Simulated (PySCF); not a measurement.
# What PBE and PBE0 cost for C6H5NO

C6H5NO (SMILES C#Cc1nc(C)co1) has 13 atoms, and is taken here as neutral and with spin multiplicity 1. An NMR calculation at the PBE0/pcSseg-1 level (161 basis functions) needed 19 s in PySCF, on 1 thread of an Arm Neoverse V1.

Neighbour distances: C–O 1.35 Å, C–N 1.30 to 1.37 Å, C–C 1.20 to 1.48 Å, C–H 1.05 to 1.09 Å. NMR calculations with field gradients, computed with PySCF 2.14.0 (with in-house routines). Settings: density fitting.
- B97-D (6-311+G(2d,p), 246 functions; also a triplet excitation): 43 s on 1 thread of an Intel Xeon 6975P-C (Granite Rapids); mean C shielding 86.6 ppm, mean H shielding 28.78 ppm, HOMO–LUMO gap 3.76 eV
- PBE (IGLO-II, 206 functions; also a triplet excitation): 36 s on 1 thread of an Arm Neoverse V1; mean C shielding 84.0 ppm, mean H shielding 28.78 ppm, HOMO–LUMO gap 3.84 eV
- PBE0 (pcSseg-1, 161 functions): 19 s on 1 thread of an Arm Neoverse V1; mean C shielding 83.6 ppm, mean H shielding 28.26 ppm, HOMO–LUMO gap 5.72 eV

No ratio to PBE/IGLO-II is drawn for PBE0/pcSseg-1, since the runs differ in settings.

Times are wall-clock times, each measured once on a host shared with other jobs, which makes it rough. The results hold for the settings shown, and need not be converged.
